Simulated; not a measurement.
# What HF and r²SCAN cost for CH3OSn

CH3OSn has 6 atoms, and is taken here with a charge of −1 and with spin multiplicity 1. A run at the r²SCAN-D4/def2-SVPD level (99 basis functions) took 4.5 s, on 1 thread of an Intel Xeon at 2.5 GHz (Skylake/Cascade Lake). Every run below took under ten seconds.

Neighbour distances: C–O 1.17 Å. No bond of normal length joins its 5 pieces, which come within 1.73 Å. Single points, computed with an electronic-structure code. Each one ran with 1 thread of an Intel Xeon at 2.5 GHz (Skylake/Cascade Lake).

| Method | Basis | Energy (hartree) | Wall time | Notes |
| --- | --- | --- | --- | --- |
| r²SCAN-D4 | def2-SVPD (99 functions) | −329.23204 | 4.5 s | no search from other starts; core potential |
| HF | STO-3G (40 functions) | −6075.72059 | 1.7 s |  |

No cost ratio is given, since the runs differ in settings.

The r²SCAN-D4/def2-SVPD run was launched with `dft run input.yaml --threads 1 --pin off --max-ram 2610MiB --events-out events.jsonl --progress --plain --runs-dir runs`.

Each time is the wall time of a single run on a shared host, where other jobs can slow it. The times of the program are those of a development build of December 2026. Unless noted, its times include a search for a lower state from other starts. The results hold for the settings shown, and need not be converged.
